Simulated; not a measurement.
# Timings for CHB2F: PBE, CCSD(T) and more

CHB2F has 5 atoms, and is taken here as neutral and with spin multiplicity 1. A run at the CCSD(T)/def2-TZVPP level (138 basis functions) needed 25 s, on 2 threads of an Arm Neoverse V1. Every run below took under a minute.

Neighbour distances: B–F 1.32 Å, B–C 1.40 to 1.48 Å, B–H 1.22 Å. Single points, run with an electronic-structure code. Settings: def2-TZVPP (138 functions). Each one ran with 2 threads of an Arm Neoverse V1.

| Method | Energy (hartree) | Correlation energy (hartree) | HOMO–LUMO gap (eV) | Wall time | Notes |
| --- | --- | --- | --- | --- | --- |
| PBE-D4 | −187.92454 | – | – | 1.7 s |  |
| r²SCAN-D4 | −188.04389 | – | – | 2.7 s |  |
| B3LYP-D4 | −188.15944 | – | – | 1.3 s |  |
| PBE0-D4 | −187.92194 | – | 2.36 | 1.3 s |  |
| ωB97M-V | −188.08007 | – | – | 12 s |  |
| CCSD(T) | −187.79016 | −0.64092 | – | 25 s | 4 frozen orbitals |

At the same numerical settings on the same kind of machine, r²SCAN-D4 took about 1.6 times as long as PBE-D4, ωB97M-V about 7.1 times and CCSD(T) about 14 times. The T1 diagnostic reaches 0.098, so coupled cluster is less dependable here than usual.

The CCSD(T) run was launched with `dft run in.yaml --threads 2 --pin off --events-out ev --progress --plain --max-ram 4352MiB`.

Each time is the wall time of a single run on a shared host, where other jobs can slow it. The program was a development build of December 2026, and later builds may differ in speed. Unless noted, its times include a search for a lower state from other starts. The results hold for the settings shown, and need not be converged.
